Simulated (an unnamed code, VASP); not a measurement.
# The cost of calculations on YRuGa3

The system is a crystal of composition YRuGa3. A run at the r²SCAN+U level (15 atoms, 5×5×5 k mesh) needed 20 min in VASP, with 1 MPI rank on an AMD EPYC (Zen 5).

Starting cell: 15 atoms, space group Pm-3m, edges of 6.389 Å, angles of 90°, 17.39 Å³ per atom. Relaxation of cell and atoms, run with the unnamed code. Settings: plane waves to 420 eV with PAW; a 6×6×6 k mesh; no spin polarisation; PBE. Result: relaxed volume 17.76 Å³/atom, no gap.

Another cell: 15 atoms, space group Pm-3m, edges of 6.438 Å, angles of 90°, 17.79 Å³ per atom. Single point with forces and stress, run with VASP 6.6.1. Settings: plane waves to 550 eV with PAW (Ga_d, Ru_pv, Y_sv); a 5×5×5 k mesh; no spin polarisation. r²SCAN+U (U = 2.52 eV on Ru) took 20 min with 1 MPI rank on an AMD EPYC (Zen 5). Result: no gap, pressure −3.1 GPa, largest force 0.279 eV/Å.

The time of r²SCAN+U includes a first step with PBE, which took 6.0 min.

Each step of the r²SCAN+U run was launched with `mpirun -np 1 vasp_std > vasp.out`.

Times are wall-clock times, each measured once on a shared host, where other jobs can slow it. Results belong to these settings; their convergence is not shown here.
